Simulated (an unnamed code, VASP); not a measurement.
# The cost of calculations on Hf9Ta8N8O15

The system is an interface cell of composition Hf9Ta8N8O15. A relaxation of the atoms at the r²SCAN+rVV10 level (40 atoms, 9×9×1 k mesh) needed 64 s in the unnamed code, on one NVIDIA H100 GPU and 4 threads of an AMD EPYC 7R13 (Zen 3).

Starting cell: 40 atoms, edges of 6.182, 6.182 and 25.591 Å, angles of 90°, 90° and 120°. Relaxation of the atoms, run with the unnamed code. Settings: plane waves to 500 eV with PAW (an earlier set); a 9×9×1 k mesh; no spin polarisation. r²SCAN+rVV10 took 64 s on one NVIDIA H100 GPU and 4 threads of an AMD EPYC 7R13 (Zen 3). Result: gap 0.09 eV.

Another structure of this composition: 40 atoms, edges of 6.126, 6.126 and 24.498 Å, angles of 90°, 90° and 120°. Single point with forces, stress and fields on a grid, computed with VASP 6.6.1. Settings: plane waves to 520 eV with PAW (Hf_pv, N, O, Ta_pv); a 6×6×1 k mesh; no spin polarisation; LDA. Result: no gap, largest force 0.155 eV/Å.

Each time is the wall time of a single run on a host shared with other jobs, which makes it rough. Other jobs may have used the GPU too. The unnamed code was a development build of December 2026, and later builds may differ in speed. Gaps lie between the cell's highest filled and lowest empty level on the k mesh. The results hold for the settings shown, and need not be converged.
